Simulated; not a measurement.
# What HF and r²SCAN cost for C3H3NaZn

C3H3NaZn has 8 atoms, and is taken here as neutral and with spin multiplicity 1. A run at the r²SCAN-D4/def2-SVP level (103 basis functions) needed 4.2 s, on 2 threads of an Intel Xeon at 2.5 GHz (Skylake/Cascade Lake). Every run below took under ten seconds.

Neighbour distances include: Na–Zn 2.55 Å, Zn–C 2.36 to 2.40 Å, Na–C 2.37 to 2.66 Å, C–C 1.26 to 1.38 Å. Single points, computed with an electronic-structure code. Hardware for each run: 2 threads of an Intel Xeon at 2.5 GHz (Skylake/Cascade Lake).

| Method | Basis | Energy (hartree) | HOMO–LUMO gap (eV) | Wall time | Notes |
| --- | --- | --- | --- | --- | --- |
| r²SCAN-D4 | def2-SVP (103 functions) | −2057.19778 | 2.37 | 4.2 s | no search from other starts |
| HF | STO-3G (45 functions) | −2030.93281 | – | 4.5 s |  |

No ratio is drawn from the two times, since the runs differ in settings.

The r²SCAN-D4/def2-SVP run was launched with `dft run input.yaml --threads 2 --pin off --max-ram 4350MiB --events-out events.jsonl --progress --plain --runs-dir runs`.

Times are wall-clock times, each measured once on a shared host, where other jobs can slow it. The times of the program are those of a development build of December 2026. Unless noted, its times include a search for a lower state from other starts. The results hold for the settings shown, and need not be converged.
